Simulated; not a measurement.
# How long does CCSDT(Q) take for HfHO2?

HfHO2 has 4 atoms, and is taken here with a charge of +1 and with spin multiplicity 3, which need not be its ground state. A run at the CCSDT(Q)/def2-SVP level (65 basis functions) finished in 26 s, on one NVIDIA H100 GPU and 2 threads of an AMD EPYC 7R13 (Zen 3). Every run below took under a minute.

Neighbour distances: Hf–O 1.95 Å, Hf–H 1.88 Å. Single points, run with an electronic-structure code. Settings: def2-SVP (65 functions); unrestricted; core potential.

| Method | Energy (hartree) | Correlation energy (hartree) | Wall time | Hardware | Notes |
| --- | --- | --- | --- | --- | --- |
| PBE | −198.42239 | – | 18 s | 1 thread, AMD EPYC 7R13 (Zen 3) |  |
| r²SCAN | −198.49449 | – | 12 s | 1 thread, AMD EPYC 7R13 (Zen 3) |  |
| HF | −197.32478 | – | 2.8 s | 1 thread, AMD EPYC 7R13 (Zen 3) |  |
| B3LYP | −198.55666 | – | 4.0 s | 1 thread, AMD EPYC 7R13 (Zen 3) |  |
| PBE0 | −198.36039 | – | 5.5 s | 1 thread, AMD EPYC 7R13 (Zen 3) |  |
| ωB97M-V | −198.40028 | – | 27 s | 1 thread, AMD EPYC 7R13 (Zen 3) |  |
| B2PLYP | −198.23517 | – | 7.0 s | 1 thread, AMD EPYC 7R13 (Zen 3) | 6 frozen orbitals |
| RPA@PBE | −197.92437 | −0.75489 | 19 s | 1 thread, AMD EPYC 7R13 (Zen 3) | 6 frozen orbitals |
| CCSD(T) | −197.73526 | −0.41048 | 23 s | 1 thread, AMD EPYC 7R13 (Zen 3) | 6 frozen orbitals |
| CCSDT(Q) | −197.74081 | −0.41602 | 26 s | 1 × NVIDIA H100 + 2 threads, AMD EPYC 7R13 (Zen 3) | 6 frozen orbitals |

No ratio to PBE is drawn for the higher levels, because of different hardware or searches for a lower state. CCSDT(Q) lies 5.55 millihartree below CCSD(T). The T1 diagnostic reaches 0.062, so coupled cluster is less dependable here than usual.

The CCSDT(Q) run was launched with `dft run in.yaml --threads 2 --pin off --events-out ev --progress --plain --max-ram 16896MiB --backend cuda --devices 0, --max-vram 18GiB`.

Times are wall-clock times, each measured once on a shared host, where other jobs can slow it. Other jobs may have used the GPU too. The times of the program are those of a development build of December 2026. Unless noted, its times include a search for a lower state from other starts. The results hold for the settings shown, and need not be converged.
